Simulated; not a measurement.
# C6H5FN2 at 2 levels of theory: results, times and hardware

C6H5FN2 (SMILES C#CCn1nccc1F) has 14 atoms, and is taken here as neutral and with spin multiplicity 1. A run at the r²SCAN-D4/def2-SVP level (151 basis functions) finished in 2.1 s, on 4 threads of an Arm Neoverse V1.

Neighbour distances include: C–F 1.33 Å, N–N 1.33 Å, C–N 1.32 to 1.44 Å, C–C 1.20 to 1.45 Å. Single points, run with an electronic-structure code. Each run used 4 threads of an Arm Neoverse V1.
- r²SCAN-D4 (def2-SVP, 151 functions; no search from other starts): 2.1 s; energy −440.31454 hartree
- HF (STO-3G, 50 functions): 0.22 s; energy −432.72707 hartree

No ratio is drawn from the two times, since the runs differ in settings.

The r²SCAN-D4/def2-SVP run was launched with `dft run input.yaml --threads 4 --pin off --max-ram 7830MiB --events-out events.jsonl --progress --plain --runs-dir runs`.

Each time is the wall time of a single run on a host shared with other jobs, which makes it rough. The times of the program are those of a development build of December 2026. Unless noted, its times include a search for a lower state from other starts. Results belong to these settings; their convergence is not shown here.
